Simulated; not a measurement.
# ZrCu5: results and run times by method

The system is a crystal of composition ZrCu5. A run at the r²SCAN level (6 atoms, 6×6×8 k mesh) needed 13 s, on 1 thread of an Intel Xeon 6975P-C (Granite Rapids).

Cell: 6 atoms, space group P6/mmm, edges of 4.878, 4.878 and 4.100 Å, angles of 90°, 90° and 120°, 14.08 Å³ per atom. Single points with forces and stress, run with an electronic-structure code. Settings: a 6×6×8 k mesh; no spin polarisation. Each run used 1 thread of an Intel Xeon 6975P-C (Granite Rapids).
- PBE (plane waves to 420 eV with PAW; also bands on a path, DOS, Bader charges and populations): 47 s; no gap, pressure 0.0 GPa
- r²SCAN (plane waves to 500 eV with PAW): 13 s; no gap, pressure −4.7 GPa

No ratio is drawn from the two times, since the runs differ in settings.

The r²SCAN run was launched with `dft run input.yaml --threads 1 --pin off --max-ram 2560MiB --backend cpu --events-out ev --progress --plain --runs-dir out`.

Each time is the wall time of a single run on a shared host, where other jobs can slow it. The times of the program are those of a development build of December 2026. The results hold for the settings shown, and need not be converged.
